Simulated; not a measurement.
# The cost of calculations on Si2NH4O

Si2NH4O (SMILES N[SiH][SiH]=O) has 8 atoms, and is taken here as neutral and with spin multiplicity 2. A run at the r²SCAN-D4/def2-SVP level (84 basis functions) finished in 2.5 s, on 2 threads of an Arm Neoverse V1. Every run below took under ten seconds.

Neighbour distances include: Si–Si 2.25 Å, Si–O 1.51 Å, Si–N 1.73 Å, Si–H 1.47 Å. Single points, computed with an electronic-structure code. Settings: unrestricted. Each one ran with 2 threads of an Arm Neoverse V1.
- r²SCAN-D4 (def2-SVP, 84 functions; no search from other starts): 2.5 s; energy −710.93401 hartree
- HF (STO-3G, 32 functions): 0.46 s; energy −701.02741 hartree

No cost ratio is given, since the runs differ in settings. ⟨S²⟩ of the unrestricted determinant reaches 1.23, against 0.75 for a pure spin state.

The r²SCAN-D4/def2-SVP run was launched with `dft run input.yaml --threads 2 --pin off --max-ram 4350MiB --events-out events.jsonl --progress --plain --runs-dir runs`.

Each time is the wall time of a single run on a shared host, where other jobs can slow it. The times of the program are those of a development build of December 2026. Unless noted, its times include a search for a lower state from other starts. The results hold for the settings shown, and need not be converged.
